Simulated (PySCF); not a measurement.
# The cost of calculations on C5H7N3Si

C5H7N3Si (SMILES C#CCn1ncc([SiH3])n1) has 16 atoms, and is taken here as neutral and with spin multiplicity 1. An NMR calculation at the PBE0/pcSseg-1 level (195 basis functions) took 29 s in PySCF, on 1 thread of an Arm Neoverse V1. Every run below took under a minute.

Neighbour distances include: Si–C 1.87 Å, N–N 1.31 Å, C–N 1.32 to 1.44 Å, C–C 1.20 to 1.45 Å. NMR calculations with field gradients, run with PySCF 2.14.0 (with in-house routines). Settings: density fitting. Hardware for each run: 1 thread of an Arm Neoverse V1.

| Method | Basis | Mean C shielding (ppm) | Mean H shielding (ppm) | HOMO–LUMO gap (eV) | Wall time |
| --- | --- | --- | --- | --- | --- |
| OLYP | pcseg-1 (165 functions) | 98.8 | 27.09 | 5.31 | 35 s |
| PBE0 | pcSseg-1 (195 functions) | 87.2 | 26.86 | 7.37 | 29 s |

No ratio is drawn from the two times, since the runs differ in settings.

Each time is the wall time of a single run on a shared host, where other jobs can slow it. Results belong to these settings; their convergence is not shown here.
